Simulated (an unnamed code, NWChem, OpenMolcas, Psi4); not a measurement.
# InH2I at 15 levels of theory: results, times and hardware

InH2I (SMILES [InH2][I]) has 4 atoms, and is taken here as neutral and with spin multiplicity 1. A run at the CCSD(T)/def2-SVP level (62 basis functions) needed 15 s in the unnamed code, on 1 thread of an Arm Neoverse N1.

Neighbour distances: In–I 2.67 Å, In–H 1.71 Å. Single points, computed with the unnamed code. Settings: def2-SVP (62 functions); core potential. Each one ran with 1 thread of an Arm Neoverse N1.

| Method | Energy (hartree) | Correlation energy (hartree) | HOMO–LUMO gap (eV) | Wall time | Notes |
| --- | --- | --- | --- | --- | --- |
| BLYP | −488.94692 | – | 3.23 | 7.5 s |  |
| PBE | −489.03745 | – | 3.36 | 8.1 s |  |
| r²SCAN | −489.24197 | – | 3.89 | 16 s |  |
| HF | −487.05814 | – | 10.15 | 3.3 s |  |
| B3LYP | −489.22143 | – | 4.66 | 9.3 s |  |
| CAM-B3LYP | −489.03520 | – | 7.19 | 11 s |  |
| PBE0 | −489.06862 | – | 5.17 | 9.3 s |  |
| B2PLYP | −488.49453 | – | – | 14 s | 8 frozen orbitals |
| MP2 | −487.26581 | −0.20768 | – | 4.8 s | 8 frozen orbitals |
| RPA@PBE | −487.39532 | −0.36704 | – | 12 s | 8 frozen orbitals |
| CCSD(T) | −487.29529 | −0.23716 | – | 15 s | 8 frozen orbitals |

On like hardware and at like settings, B2PLYP took about 1.7 times as long as PBE, MP2 about 0.59 times and RPA@PBE about 1.5 times. A ratio under one can come from fewer iterations or a quieter host. No ratio to PBE is drawn for CAM-B3LYP or CCSD(T), because of different settings or possibly different loads on the hosts. MP2 gives 88 % of the correlation energy of CCSD(T).

Neighbour distances: In–I 2.67 Å, In–H 1.71 Å. Single points, run with OpenMolcas 26.06. Each run used 1 thread of an Arm Neoverse V1.

| Method | Basis | Energy (hartree) | Correlation energy (hartree) | HOMO–LUMO gap (eV) | Dipole (D) | Notes |
| --- | --- | --- | --- | --- | --- | --- |
| SVWN5 | 3-21G (66 functions) | −12597.22722 | – | 3.31 | 1.79 | also forces |
| HF | def2-SVP (62 functions) | −487.05706 | – | 10.31 | 2.07 | core potential; also forces |
| PBE0 | def2-SVP (62 functions) | −489.06708 | – | 5.30 | 1.78 | core potential; also forces |
| MP2 | def2-SVP (62 functions) | −487.26463 | −0.20757 | – | – | 8 frozen orbitals; core potential |
| CISD | ANO-R1 (96 functions) | −12989.00026 | −0.71034 | – | – | 36 frozen orbitals; DKH2 |
| CCSD | ANO-RCC-VDZ (66 functions) | −12989.19904 | −0.09323 | – | – | 36 frozen orbitals; DKH2 |

Neighbour distances: In–I 2.67 Å, In–H 1.71 Å. Single points, computed with Psi4 1.11.

| Method | Basis | Energy (hartree) | Correlation energy (hartree) | HOMO–LUMO gap (eV) | Dipole (D) | Hardware | Notes |
| --- | --- | --- | --- | --- | --- | --- | --- |
| PBE | STO-3G (56 functions) | −12537.70914 | – | 3.45 | 2.24 | 1 thread, Intel Xeon Platinum 8259CL (Cascade Lake) | also forces |
| LC-BOP | def2-SV(P) (56 functions) | −488.59388 | – | – | 2.64 | 1 thread, Intel Xeon Platinum 8259CL (Cascade Lake) | unrestricted; density fitting; core potential; also forces |
| MP2 | def2-TZVP (112 functions) | −487.85238 | −0.77706 | – | – | 1 thread, AMD EPYC 9R45 (Zen 5) | 8 frozen orbitals; core potential |

No ratio to PBE/STO-3G is drawn for LC-BOP/def2-SV(P) or MP2/def2-TZVP, since the runs differ in hardware or settings.

Neighbour distances: In–I 2.67 Å, In–H 1.71 Å. Single points with forces, run with NWChem 7.3.0. Hardware for each run: 1 thread of an Intel Xeon 6975P-C (Granite Rapids).

| Method | Basis | Energy (hartree) | Correlation energy (hartree) | HOMO–LUMO gap (eV) | Dipole (D) | Notes |
| --- | --- | --- | --- | --- | --- | --- |
| SVWN5 | 3-21G (66 functions) | −12597.22721 | – | 3.31 | 1.79 |  |
| PBE0 | def2-TZVP (112 functions) | −489.08581 | – | 5.33 | 1.70 | core potential |
| MP2 | def2-SVP (62 functions) | −487.26463 | −0.20757 | – | – | 8 frozen orbitals; core potential |

No ratio to SVWN5/3-21G is drawn for PBE0/def2-TZVP or MP2/def2-SVP, since the runs differ in settings.

The CCSD(T)/def2-SVP run was launched with `dft run job.yaml --threads 1 --pin off --max-ram 2610MiB --events-out events.jsonl --progress --plain --runs-dir runs`.

Times are wall-clock times, each measured once on a host shared with other jobs, which makes it rough. The times of the unnamed code are those of a development build of December 2026. Unless noted, its times include a search for a lower state from other starts. Results belong to these settings; their convergence is not shown here.
